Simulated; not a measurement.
# C2H13NO4Si2: results and run times by method

C2H13NO4Si2 has 22 atoms, and is taken here as neutral and with spin multiplicity 1. A run at the CCSD(T)/def2-TZVPP level needed 39 s, on one NVIDIA H100 GPU and 5 threads of an AMD EPYC 7R13 (Zen 3).

Neighbour distances include: Si–O 1.65 Å, Si–N 1.73 Å, C–N 1.44 Å, Si–H 1.49 to 1.51 Å. No bond of normal length joins C2H9NSi and SiH4O4, which come within 1.86 Å. Single points, computed with an electronic-structure code. Settings: def2-TZVPP. Each one ran with one NVIDIA H100 GPU and 5 threads of an AMD EPYC 7R13 (Zen 3).

| Method | Energy (hartree) | Dipole (D) | Wall time | Notes |
| --- | --- | --- | --- | --- |
| PBE-D4 | −1018.31341 | 0.90 | 1.9 s | also forces |
| r²SCAN-D4 | −1018.83421 | 0.93 | 2.3 s | also forces |
| B3LYP-D4 | −1019.19070 | 0.89 | 2.0 s | also forces |
| PBE0-D4 | −1018.39009 | 0.90 | 2.3 s | also forces |
| ωB97M-V | −1018.90809 | 0.92 | 3.4 s | also forces |
| B2PLYP | −1018.55525 | – | 2.9 s |  |
| MP2 | −1017.30531 | – | 1.7 s |  |
| CCSD(T) | −1017.43389 | – | 39 s |  |

No ratio to PBE-D4 is drawn for the higher levels, because of different settings or a GPU on a shared host.

Times are wall-clock times, each measured once on a host shared with other jobs, which makes it rough. Other jobs may have used the GPU too. The times of the program are those of a development build of December 2026. Unless noted, its times include a search for a lower state from other starts. Results belong to these settings; their convergence is not shown here.
